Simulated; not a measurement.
# Co2F4: results and run times by method

Co2F4 has 6 atoms, and is taken here as neutral and with spin multiplicity 1. A run at the MP2/def2-TZVP level (214 basis functions) took 56 s, on 4 threads of an Arm Neoverse V1, building on an earlier run. Every run below took under a minute.

Neighbour distances: Co–Co 2.08 Å, Co–F 1.70 to 1.85 Å. Single points, computed with an electronic-structure code. Settings: def2-TZVP (214 functions); no search from other starts; started from an earlier run. Hardware for each run: 4 threads of an Arm Neoverse V1.
- PBE-D4: 4.2 s; energy −3164.34142 hartree
- r²SCAN-D4: 9.0 s; energy −3164.95223 hartree, HOMO–LUMO gap 0.41 eV
- LC-ωPBE: 12 s; energy −3164.45158 hartree, HOMO–LUMO gap 7.55 eV
- PBE0-D4: 20 s; energy −3164.21613 hartree, HOMO–LUMO gap 2.76 eV
- MP2 (14 frozen orbitals): 56 s; energy −3162.69049 hartree, correlation energy −2.18955 hartree

No ratio to PBE-D4 is drawn for the higher levels, because of a start from an earlier run.

The MP2 run was launched with `dft run in.yaml --threads 4 --pin off --events-out ev --progress --plain --max-ram 4787MiB`.

Times are wall-clock times, each measured once on a shared host, where other jobs can slow it. The program was a development build of December 2026, and later builds may differ in speed. Results belong to these settings; their convergence is not shown here.
